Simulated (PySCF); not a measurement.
# C6H7NO2 at 4 levels of theory: results, times and hardware

C6H7NO2 (SMILES O=CNC1=CC(C=O)C1) has 16 atoms, and is taken here as neutral and with spin multiplicity 1. An NMR calculation at the PBE0/pcSseg-1 level (188 basis functions) took 31 s in PySCF, on 1 thread of an AMD EPYC 7B13 (Zen 3). Every run below took under a minute.

Neighbour distances include: C–O 1.20 Å, C–N 1.36 to 1.38 Å, C–C 1.34 to 1.56 Å, N–H 1.01 Å. NMR calculations, computed with PySCF 2.14.0 (with in-house routines). Settings: density fitting. Each one ran with 1 thread of an AMD EPYC 7B13 (Zen 3).

| Method | Basis | Mean C shielding (ppm) | Mean H shielding (ppm) | HOMO–LUMO gap (eV) | Wall time | Notes |
| --- | --- | --- | --- | --- | --- | --- |
| HCTH407 | 6-31++G** (204 functions) | 86.8 | 26.11 | 3.65 | 51 s |  |
| B97-2 | pcSseg-1 (188 functions) | 70.4 | 26.30 | 5.66 | 22 s |  |
| LC-ωPBE | pcSseg-1 (188 functions) | 69.9 | 26.31 | 10.88 | 44 s |  |
| PBE0 | pcSseg-1 (188 functions) | 68.9 | 26.17 | 5.96 | 31 s | also field gradients and fields on a grid |

No ratio to HCTH407/6-31++G** is drawn for B97-2/pcSseg-1, LC-ωPBE/pcSseg-1 or PBE0/pcSseg-1, since the runs differ in settings.

Times are wall-clock times, each measured once on a shared host, where other jobs can slow it. Results belong to these settings; their convergence is not shown here.
